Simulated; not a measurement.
# Timings for C3H5N: PBE, CCSD(T) and more

C3H5N has 9 atoms, and is taken here as neutral and with spin multiplicity 1. A run at the CCSD(T)/def2-TZVPP level (194 basis functions) needed 69 s, on 2 threads of an Arm Neoverse V2. Every run below took under five minutes.

Neighbour distances: C–N 1.39 to 1.48 Å, C–C 1.33 Å, N–H 1.01 Å, C–H 1.08 to 1.09 Å. Single points, computed with an electronic-structure code. Settings: def2-TZVPP (194 functions). Each one ran with 2 threads of an Arm Neoverse V2.

| Method | Energy (hartree) | Correlation energy (hartree) | HOMO–LUMO gap (eV) | Wall time | Notes |
| --- | --- | --- | --- | --- | --- |
| PBE-D4 | −171.71988 | – | – | 2.1 s |  |
| r²SCAN-D4 | −171.82604 | – | – | 4.5 s |  |
| B3LYP-D4 | −171.93880 | – | – | 3.0 s |  |
| PBE0-D4 | −171.72035 | – | 3.61 | 3.0 s |  |
| ωB97M-V | −171.83980 | – | – | 8.5 s |  |
| CCSD(T) | −171.55313 | −0.78371 | – | 69 s | 4 frozen orbitals |

On like hardware and at like settings, r²SCAN-D4 took about 2.2 times as long as PBE-D4, ωB97M-V about 4.1 times and CCSD(T) about 34 times.

The CCSD(T) run was launched with `dft run in.yaml --threads 2 --pin off --events-out ev --progress --plain --max-ram 4352MiB`.

Times are wall-clock times, each measured once on a shared host, where other jobs can slow it. The program was a development build of December 2026, and later builds may differ in speed. Unless noted, its times include a search for a lower state from other starts. The results hold for the settings shown, and need not be converged.
